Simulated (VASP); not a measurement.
# Mg32S31 at 2 levels of theory: results, times and hardware

The system is a supercell of composition Mg32S31. A run at the HSE06 level (63 atoms, 1×1×1 shifted k mesh) finished in 41 min in VASP, on one NVIDIA H100 GPU and 1 MPI rank on an AMD EPYC 7R13 (Zen 3).

Cell: 63 atoms, edges of 10.364 Å, angles of 90°, 17.67 Å³ per atom. Single points with forces and stress, computed with VASP 6.6.1. Settings: plane waves to 520 eV with PAW (Mg, S); a 1×1×1 shifted k mesh; no spin polarisation; symmetry off.

| Method | Gap (eV) | Pressure (GPa) | Largest force (eV/Å) | Wall time | Hardware | Notes |
| --- | --- | --- | --- | --- | --- | --- |
| PBEsol | 1.86 | −0.6 | 0.032 | 16 min | 1 MPI rank, virtual AMD Turin |  |
| HSE06 | 2.51 | −0.2 | 0.031 | 41 min | 1 × NVIDIA H100 + 1 MPI rank, AMD EPYC 7R13 (Zen 3) | PRECFOCK = Fast |

No cost ratio is given, since the runs differ in hardware. The gap is 0.65 eV wider with HSE06 than with PBEsol. The time of HSE06 includes a first step with PBE, which took 1.8 min. A busy host probably lengthened the run of PBEsol.

Each step of the HSE06 run was launched with `mpirun -np 1 vasp_std > vasp.out`.

Each time is the wall time of a single run on a shared host, where other jobs can slow it. Other jobs may have used the GPU too. Gaps lie between the cell's highest filled and lowest empty level on the k mesh. The results hold for the settings shown, and need not be converged.
